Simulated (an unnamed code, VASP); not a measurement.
# What r²SCAN cost for B2O3

The system is a crystal of composition B2O3. A relaxation of cell and atoms at the r²SCAN+rVV10 level (10 atoms, 6×6×6 k mesh) finished in 3.4 min in the unnamed code, on 4 threads of an Arm Neoverse V2.

Starting cell: 10 atoms, space group C2/c, edges of 7.441, 7.441 and 5.486 Å, angles of 100.3°, 100.3° and 143.5°, 14.86 Å³ per atom. Relaxation of cell and atoms, computed with the unnamed code. Further output: fields on a grid. Settings: plane waves to 500 eV with PAW; a 6×6×6 k mesh; no spin polarisation. r²SCAN+rVV10 took 3.4 min on 4 threads of an Arm Neoverse V2. Result: relaxed volume 12.39 Å³/atom, gap 4.47 eV.

The cell is the same as at the start above. Single point with forces and stress, run with VASP 6.6.1. Settings: plane waves to 600 eV with PAW (B, O); a 6×6×6 k mesh; no spin polarisation; PBEsol with 1 MPI rank on an Intel Xeon. Result: gap 4.02 eV, pressure 0.0 GPa, largest force 0.053 eV/Å.

The r²SCAN+rVV10 run was launched with `dft run input.yaml --threads 4 --pin off --max-ram 4608MiB --backend cpu --events-out ev --progress --plain --runs-dir out`.

Each time is the wall time of a single run on a shared host, where other jobs can slow it. The unnamed code was a development build of December 2026, and later builds may differ in speed. Gaps are read on the k mesh, which can miss the band edges. The results hold for the settings shown, and need not be converged.
